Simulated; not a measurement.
# Timings for ZnGaSi2H3: HF and r²SCAN

ZnGaSi2H3 has 7 atoms, and is taken here as neutral and with spin multiplicity 1. A run at the r²SCAN-D4/def2-SVP level (114 basis functions) needed 2.2 s, on 2 threads of an Intel Xeon 6975P-C (Granite Rapids). Every run below took under ten seconds.

Neighbour distances: Zn–Ga 2.63 Å, Ga–Si 2.53 to 2.68 Å, Si–Si 2.40 Å, Si–H 1.51 to 1.58 Å. No bond of normal length joins ZnGaSi2H2 and H, which come within 2.11 Å. Single points, run with an electronic-structure code. Each one ran with 2 threads of an Intel Xeon 6975P-C (Granite Rapids).

| Method | Basis | Energy (hartree) | Wall time | Notes |
| --- | --- | --- | --- | --- |
| r²SCAN-D4 | def2-SVP (114 functions) | −4284.11096 | 2.2 s | no search from other starts |
| HF | STO-3G (57 functions) | −4230.78466 | 2.6 s |  |

No ratio is drawn from the two times, since the runs differ in settings.

The r²SCAN-D4/def2-SVP run was launched with `dft run input.yaml --threads 2 --pin off --max-ram 4350MiB --events-out events.jsonl --progress --plain --runs-dir runs`.

Times are wall-clock times, each measured once on a shared host, where other jobs can slow it. The times of the program are those of a development build of December 2026. Unless noted, its times include a search for a lower state from other starts. The results hold for the settings shown, and need not be converged.
